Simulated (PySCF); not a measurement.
What PBE and PBE0 cost for C2H6AuNSi

C2H6AuNSi (SMILES CC#[N]->[Au][SiH3]) has 11 atoms, and is taken here as neutral and with spin multiplicity 1. A run at the PBE0/def2-SVP level (122 basis functions) finished in 1.9 min in PySCF, on 1 thread of an Intel Xeon at 2.5 GHz (Skylake/Cascade Lake). Every run below took under five minutes.

Neighbour distances include: Au–Si 2.31 Å, Au–N 2.30 Å, C–N 1.15 Å, C–C 1.43 Å. Single points with forces, run with PySCF 2.14.0. Settings: core potential. Hardware for each run: 1 thread of an Intel Xeon at 2.5 GHz (Skylake/Cascade Lake).

Method  Basis                      Energy (hartree)  HOMO–LUMO gap (eV)  Dipole (D)  Wall time
PBE     def2-SVPD (167 functions)  −559.34802        3.91                7.94        3.3 min
HF      def2-SVP (122 functions)   −557.22079        10.97               9.53        38 s
M06-2X  def2-SVPD (167 functions)  −559.43053        7.47                8.53        4.6 min
PBE0    def2-SVP (122 functions)   −559.33133        5.89                8.34        1.9 min

On like hardware and at like settings, M06-2X/def2-SVPD took about 1.4 times as long as PBE/def2-SVPD. No ratio to PBE/def2-SVPD is drawn for PBE0/def2-SVP, since the runs differ in settings.

The PBE0/def2-SVP run was launched with:
    OMP_NUM_THREADS=1 python run.py

Each time is the wall time of a single run on a host shared with other jobs, which makes it rough. Results belong to these settings; their convergence is not shown here.
